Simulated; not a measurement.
# BaMg3Te4 at 2 levels of theory: results, times and hardware

The system is a crystal of composition BaMg3Te4. A run at the r²SCAN level (8 atoms, 4×4×4 k mesh) took 8.8 s, on 2 threads of an Arm Neoverse V2. Every run below took under ten seconds.

Cell: 8 atoms, space group Pm-3m, edges of 6.355 Å, angles of 90°, 32.08 Å³ per atom. Single points with forces and stress, computed with an electronic-structure code. Settings: a 4×4×4 k mesh; no spin polarisation. Each run used 2 threads of an Arm Neoverse V2.
- PBE (plane waves to 420 eV with PAW; also bands on a path): 5.9 s; no gap, pressure 0.3 GPa
- r²SCAN (plane waves to 500 eV with PAW): 8.8 s; gap 0.39 eV, pressure 0.0 GPa

No cost ratio is given, since the runs differ in settings.

The r²SCAN run was launched with `dft run input.yaml --threads 2 --pin off --max-ram 3686MiB --backend cpu --events-out ev --progress --plain --runs-dir out`.

Times are wall-clock times, each measured once on a shared host, where other jobs can slow it. The times of the program are those of a development build of December 2026. Gaps are read on the k mesh, which can miss the band edges. The results hold for the settings shown, and need not be converged.
